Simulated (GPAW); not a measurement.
# Timings for Sb7: PBE and r²SCAN

The system is a slab of composition Sb7. A run at the r²SCAN level (7 atoms, 9×9×1 k mesh) finished in 4.0 min in GPAW, on 1 thread of an AMD EPYC 9R45 (Zen 5).

Cell: 7 atoms, edges of 3.369, 3.369 and 30.990 Å, angles of 90°, 90° and 120°. Single points with forces, computed with GPAW 26.7.0. Settings: plane waves to 450 eV with PAW; a 9×9×1 k mesh; no spin polarisation. Hardware for each run: 1 thread of an AMD EPYC 9R45 (Zen 5).

| Method | Gap (eV) | Largest force (eV/Å) | Wall time |
| --- | --- | --- | --- |
| PBE | none | 0.362 | 92 s |
| r²SCAN | none | 0.412 | 4.0 min |

On like hardware and at like settings, r²SCAN took about 2.6 times as long as PBE.

The r²SCAN run was launched with `OMP_NUM_THREADS=1 python run.py`.

Times are wall-clock times, each measured once on a host shared with other jobs, which makes it rough. Results belong to these settings; their convergence is not shown here.
